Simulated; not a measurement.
# Timings for LiH: PBE and r²SCAN

The system is a crystal of composition LiH. A run at the r²SCAN level (6 atoms, 12×12×12 k mesh) took 19 s, on 1 thread of an Intel Xeon Platinum 8259CL (Cascade Lake), building on an earlier run. Every run below took under a minute.

Cell: 6 atoms, space group R3m, edges of 7.159 Å, angles of 24.1°, 8.96 Å³ per atom. Single points with analysis of states, computed with an electronic-structure code. Settings: a 12×12×12 k mesh; no spin polarisation; started from an earlier run. Each one ran with 1 thread of an Intel Xeon Platinum 8259CL (Cascade Lake).
- PBE-D3(BJ) (plane waves to 420 eV with PAW): 9.9 s; gap 4.19 eV
- r²SCAN (plane waves to 500 eV with PAW): 19 s; gap 4.76 eV

No cost ratio is given, since the runs differ in settings.

The r²SCAN run was launched with `dft run input.yaml --threads 1 --pin off --max-ram 2560MiB --backend cpu --events-out ev --progress --plain --runs-dir out`.

Times are wall-clock times, each measured once on a shared host, where other jobs can slow it. The program was a development build of December 2026, and later builds may differ in speed. Gaps are read on the k mesh, which can miss the band edges. Results belong to these settings; their convergence is not shown here.
